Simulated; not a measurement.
# C4H7FOS at 3 levels of theory: results, times and hardware

C4H7FOS (SMILES CSC(F)=C(C)O) has 14 atoms, and is taken here as neutral and with spin multiplicity 1. A run at the CCSD(T)/def2-SVP level (137 basis functions) took 66 s, on 2 threads of an Intel Xeon at 2.5 GHz (Skylake/Cascade Lake). Every run below took under five minutes.

Neighbour distances include: C–S 1.73 to 1.83 Å, C–F 1.38 Å, C–O 1.35 Å, C–C 1.36 to 1.49 Å. Single points, run with an electronic-structure code. Each one ran with 2 threads of an Intel Xeon at 2.5 GHz (Skylake/Cascade Lake).
- MP2 (def2-TZVPP, 326 functions; 11 frozen orbitals): 31 s; energy −728.82561 hartree, correlation energy −1.33035 hartree
- CCSD(T) (def2-SVP, 137 functions; 11 frozen orbitals): 66 s; energy −728.10548 hartree, correlation energy −1.14289 hartree

No ratio is drawn from the two times, since the runs differ in settings.

Another geometry was used too. Neighbour distances include: C–S 1.79 to 1.81 Å, C–F 1.35 Å, C–O 1.36 Å, C–C 1.33 to 1.50 Å. Single point, run with an electronic-structure code. Settings: def2-SVP (137 functions); no search from other starts. r²SCAN-D4 took 4.8 s on 2 threads of an Intel Xeon at 2.5 GHz (Skylake/Cascade Lake). Result: energy −729.28864 hartree, HOMO–LUMO gap 4.19 eV.

The CCSD(T)/def2-SVP run was launched with `dft run input.yaml --threads 2 --pin off --max-ram 5220MiB --events-out events.jsonl --progress --plain --runs-dir runs`.

Each time is the wall time of a single run on a host shared with other jobs, which makes it rough. The program was a development build of December 2026, and later builds may differ in speed. Unless noted, its times include a search for a lower state from other starts. The results hold for the settings shown, and need not be converged.
